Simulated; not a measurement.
# What r²SCAN and CCSD(T) cost for ZnSiNH5

ZnSiNH5 (SMILES N[SiH2][ZnH]) has 8 atoms, and is taken here as neutral and with spin multiplicity 1. A run at the CCSD(T)/def2-TZVP level (146 basis functions) finished in 96 s, on 2 threads of an AMD EPYC (Zen 3). Every run below took under five minutes.

Neighbour distances include: Zn–Si 2.37 Å, Si–N 1.74 Å, Zn–H 1.59 Å, Si–H 1.47 to 1.49 Å. Single points, run with an electronic-structure code. Each one ran with 2 threads of an AMD EPYC (Zen 3).
- r²SCAN-D4 (def2-SVP, 88 functions; no search from other starts): 3.9 s; energy −2126.17314 hartree
- HF (STO-3G, 37 functions): 13 s; energy −2099.42569 hartree

No cost ratio is given, since the runs differ in settings.

Another geometry was used too. Neighbour distances include: Zn–Si 2.39 Å, Si–N 1.75 Å, Zn–H 1.57 Å, Si–H 1.50 to 1.51 Å. Single point, run with an electronic-structure code. Settings: def2-TZVP (146 functions). CCSD(T) (11 frozen orbitals) took 96 s on 2 threads of an AMD EPYC (Zen 3). Result: energy −2125.11470 hartree, correlation energy −0.98469 hartree.

The CCSD(T)/def2-TZVP run was launched with `dft run input.yaml --threads 2 --pin off --max-ram 4350MiB --events-out events.jsonl --progress --plain --runs-dir runs`.

Times are wall-clock times, each measured once on a host shared with other jobs, which makes it rough. The times of the program are those of a development build of December 2026. Unless noted, its times include a search for a lower state from other starts. The results hold for the settings shown, and need not be converged.
